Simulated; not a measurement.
How long does CCSD(T) take for C4H7BSSi?

C4H7BSSi (SMILES Bc1ccsc1[SiH3]) has 14 atoms, and is taken here as neutral and with spin multiplicity 1. A run at the CCSD(T)/def2-SVP level (141 basis functions) finished in 57 s, on 2 threads of an Intel Xeon at 2.5 GHz (Skylake/Cascade Lake). Every run below took under a minute.

Neighbour distances include: C–S 1.73 Å, Si–C 1.88 Å, C–C 1.37 to 1.44 Å, B–C 1.53 Å. Single points, run with an electronic-structure code. Hardware for each run: 2 threads of an Intel Xeon at 2.5 GHz (Skylake/Cascade Lake).

Method   Basis                       Energy (hartree)  Correlation energy (hartree)  Wall time  Notes
MP2      def2-TZVPP (337 functions)  −867.78849        −1.03468                      47 s       15 frozen orbitals
CCSD(T)  def2-SVP (141 functions)    −867.25254        −0.93829                      57 s       15 frozen orbitals

No ratio is drawn from the two times, since the runs differ in settings.

Another geometry was used too. Neighbour distances include: C–S 1.72 to 1.73 Å, Si–C 1.88 Å, C–C 1.35 to 1.43 Å, B–C 1.53 Å. Single point, computed with an electronic-structure code. Settings: def2-SVP (141 functions); no search from other starts. r²SCAN-D4 took 12 s on 2 threads of an Intel Xeon at 2.5 GHz (Skylake/Cascade Lake). Result: energy −868.63038 hartree, HOMO–LUMO gap 3.73 eV.

The CCSD(T)/def2-SVP run was launched with:
    dft run input.yaml --threads 2 --pin off --max-ram 5220MiB --events-out events.jsonl --progress --plain --runs-dir runs

Times are wall-clock times, each measured once on a host shared with other jobs, which makes it rough. The program was a development build of December 2026, and later builds may differ in speed. Unless noted, its times include a search for a lower state from other starts. The results hold for the settings shown, and need not be converged.
